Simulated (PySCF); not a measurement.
# AlSiH7O: results and run times by method

AlSiH7O has 10 atoms, and is taken here as neutral and with spin multiplicity 1. A run at the CCSD(T)/def2-TZVPP level (213 basis functions) needed 5.9 min in PySCF, on 2 threads of an AMD EPYC 7R43 (Zen 3).

Neighbour distances include: Si–O 1.70 Å, Al–O 1.97 Å, Si–H 1.47 to 1.49 Å, Al–H 1.60 to 1.61 Å. Single points, computed with PySCF 2.14.0. Settings: def2-TZVPP (213 functions); density fitting. Each one ran with 2 threads of an AMD EPYC 7R43 (Zen 3).

| Method | Energy (hartree) | Correlation energy (hartree) | HOMO–LUMO gap (eV) | Dipole (D) | Wall time | Notes |
| --- | --- | --- | --- | --- | --- | --- |
| PBE-D4 | −611.04400 | – | 4.43 | 4.17 | 11 s |  |
| SVWN5 | −608.61281 | – | 4.25 | 4.17 | 8.1 s |  |
| r²SCAN-D4 | −611.33515 | – | 5.19 | 4.29 | 17 s |  |
| B3LYP-D4 | −611.49759 | – | 6.13 | 4.31 | 8.1 s |  |
| PBE0-D4 | −611.10614 | – | 6.56 | 4.29 | 7.8 s |  |
| ωB97M-V | −611.34720 | – | 10.42 | 4.36 | 47 s |  |
| PBE-QIDH | −610.92406 | – | – | – | 8.7 s | 11 frozen orbitals |
| MP2 | −610.35482 | −0.47704 | – | – | 2.1 s | 11 frozen orbitals |
| CCSD(T) | −610.41728 | −0.53949 | – | – | 5.9 min | 11 frozen orbitals |

On like hardware and at like settings, ωB97M-V took about 4.1 times as long as PBE-D4, PBE-QIDH about 0.76 times and CCSD(T) about 31 times. A ratio under one can come from fewer iterations or a quieter host. No ratio to PBE-D4 is drawn for MP2, because of a very short run. MP2 gives 88 % of the correlation energy of CCSD(T).

The CCSD(T) run was launched with `python input.py`.

Each time is the wall time of a single run on a shared host, where other jobs can slow it. The results hold for the settings shown, and need not be converged.
